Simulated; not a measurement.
# The cost of calculations on GeSiH4OCl2

GeSiH4OCl2 (SMILES O[SiH2][Cl+][GeH-][Cl]) has 9 atoms, and is taken here as neutral and with spin multiplicity 1. A run at the r²SCAN-D4/def2-SVP level (120 basis functions) needed 2.4 s, on 2 threads of an Intel Xeon Platinum 8259CL (Cascade Lake).

Neighbour distances include: Ge–Cl 2.17 to 2.58 Å, Si–Cl 2.11 Å, Si–O 1.59 Å, Ge–H 1.82 Å. Single points, run with an electronic-structure code. Hardware for each run: 2 threads of an Intel Xeon Platinum 8259CL (Cascade Lake).
- r²SCAN-D4 (def2-SVP, 120 functions; no search from other starts): 2.4 s; energy −3363.79526 hartree, HOMO–LUMO gap 3.79 eV
- HF (STO-3G, 54 functions): 0.60 s; energy −3322.73169 hartree

No ratio is drawn from the two times, since the runs differ in settings.

The r²SCAN-D4/def2-SVP run was launched with `dft run input.yaml --threads 2 --pin off --max-ram 4350MiB --events-out events.jsonl --progress --plain --runs-dir runs`.

Times are wall-clock times, each measured once on a host shared with other jobs, which makes it rough. The program was a development build of December 2026, and later builds may differ in speed. Unless noted, its times include a search for a lower state from other starts. Results belong to these settings; their convergence is not shown here.
